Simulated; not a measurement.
C2H3AlP: results and run times by method

C2H3AlP has 7 atoms, and is taken here with a charge of −1 and with spin multiplicity 1. A run at the r²SCAN-D4/def2-SVPD level (112 basis functions) finished in 3.6 s, on 2 threads of an Intel Xeon at 2.5 GHz (Skylake/Cascade Lake).

Neighbour distances include: Al–P 2.56 Å, C–P 1.78 Å, Al–C 2.04 to 2.06 Å, C–C 1.26 Å. Single points, computed with an electronic-structure code. Each one ran with 2 threads of an Intel Xeon at 2.5 GHz (Skylake/Cascade Lake).

Method     Basis                      Energy (hartree)  HOMO–LUMO gap (eV)  Wall time  Notes
r²SCAN-D4  def2-SVPD (112 functions)  −661.44120        4.24                3.6 s      no search from other starts
HF         STO-3G (31 functions)      −652.23300        –                   0.41 s

No cost ratio is given, since the runs differ in settings.

The r²SCAN-D4/def2-SVPD run was launched with:
    dft run input.yaml --threads 2 --pin off --max-ram 4350MiB --events-out events.jsonl --progress --plain --runs-dir runs

Each time is the wall time of a single run on a host shared with other jobs, which makes it rough. The program was a development build of December 2026, and later builds may differ in speed. Unless noted, its times include a search for a lower state from other starts. The results hold for the settings shown, and need not be converged.
